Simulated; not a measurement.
# What r²SCAN and HSE06 cost for LiMg31O32

The system is a supercell of composition LiMg31O32 with a charge of +1 per cell. A run at the HSE06 level (64 atoms, 1×1×1 shifted k mesh) took 34 s, on one NVIDIA GB300 GPU and 8 threads of an Arm Neoverse V2. Every run below took under a minute.

Cell: 64 atoms, edges of 8.429 Å, angles of 90°, 9.36 Å³ per atom. Single points with forces, populations and analysis of states, computed with an electronic-structure code. Settings: a 1×1×1 shifted k mesh; spin-polarised; symmetry off. Hardware for each run: one NVIDIA GB300 GPU and 8 threads of an Arm Neoverse V2.

| Method | Basis | Gap (eV) | Largest force (eV/Å) | Net moment (μB) | Wall time |
| --- | --- | --- | --- | --- | --- |
| r²SCAN | PAW, 500 eV | 0.19 | 0.031 | 2.00 | 6.2 s |
| HSE06 | PAW, 420 eV | 0.49 | 0.113 | 2.00 | 34 s |

No ratio is drawn from the two times, since the runs differ in settings. At one k point in this cell, the results of HSE06 may be off.

Starting cell: 64 atoms, edges of 8.429 Å, angles of 90°, 9.36 Å³ per atom. Its atoms' positions may differ from those above. Relaxation of the atoms, run with an electronic-structure code. Further output: populations and analysis of states. Settings: plane waves to 420 eV with PAW; a 1×1×1 shifted k mesh; spin-polarised; symmetry off. HSE06 took 49 s on one NVIDIA GB300 GPU and 8 threads of an Arm Neoverse V2. Result: gap 0.50 eV, net moment 2.00 μB.

At one k point in this cell, the results of HSE06 may be off.

The HSE06 (single point) run was launched with `dft run in.yaml --threads 8 --pin off --max-ram 118750MiB --runs-dir r --events-out ev --progress --plain --backend cuda --devices 0,`.

Each time is the wall time of a single run on a shared host, where other jobs can slow it. Other jobs may have used the GPU too. The times of the program are those of a development build of December 2026. With spin, its times can include a search for a lower state. Gaps lie between the cell's highest filled and lowest empty level on the k mesh. The 1×1×1 mesh is coarse, and a denser one would cost more. The results hold for the settings shown, and need not be converged.
